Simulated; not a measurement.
InPH3F3 at 11 levels of theory: results, times and hardware

InPH3F3 has 8 atoms, and is taken here as neutral and with spin multiplicity 1. A run at the CCSD(T)/def2-TZVPP level (227 basis functions) finished in 3.7 min, on 4 threads of an Arm Neoverse V1.

Neighbour distances: P–F 1.57 to 1.60 Å, In–H 1.72 to 1.73 Å. No bond of normal length joins PF3 and InH3, which come within 2.77 Å. Single points, run with an electronic-structure code. Settings: core potential. Hardware for each run: 4 threads of an Arm Neoverse V1.

Method      Basis                       Energy (hartree)  Correlation energy (hartree)  HOMO–LUMO gap (eV)  Dipole (D)  Wall time  Notes
LDA         def2-TZVPP (227 functions)  −829.54193        –                             4.37                –           1.6 s
revPBE-D4   def2-TZVPP (227 functions)  −832.92840        –                             4.68                –           1.8 s
B97M-V      def2-TZVPP (227 functions)  −832.85040        –                             5.02                –           7.5 s
r²SCAN-D4   def2-TZVPP (227 functions)  −832.96139        –                             5.18                0.99        4.0 s      also forces
HSE06-D4    def2-TZVPP (227 functions)  −832.60167        –                             5.79                –           3.3 s
PBE0-D4     def2-TZVPP (227 functions)  −832.62239        –                             6.55                –           2.9 s
r²SCANh-D4  def2-TZVPP (227 functions)  −832.92833        –                             5.88                –           4.8 s
PBE-QIDH    def2-TZVPP (227 functions)  −832.29413        –                             –                   –           5.5 s      12 frozen orbitals
MP2         def2-QZVPP (413 functions)  −831.73237        −1.47223                      –                   –           16 s       12 frozen orbitals
RPA@PBE     def2-TZVPP (227 functions)  −831.97114        −1.82471                      –                   –           5.5 s      12 frozen orbitals
CCSD(T)     def2-TZVPP (227 functions)  −831.48592        −1.25304                      –                   –           3.7 min    12 frozen orbitals

With matching settings and hardware, PBE-QIDH/def2-TZVPP took about 3.4 times as long as LDA/def2-TZVPP, RPA@PBE/def2-TZVPP about 3.4 times and CCSD(T)/def2-TZVPP about 140 times. No ratio to LDA/def2-TZVPP is drawn for r²SCAN-D4/def2-TZVPP or MP2/def2-QZVPP, since the runs differ in settings.

The CCSD(T)/def2-TZVPP run was launched with:
    dft run in.yaml --threads 4 --pin off --events-out ev --progress --plain --max-ram 10444MiB

Each time is the wall time of a single run on a shared host, where other jobs can slow it. The times of the program are those of a development build of December 2026. Unless noted, its times include a search for a lower state from other starts. The results hold for the settings shown, and need not be converged.
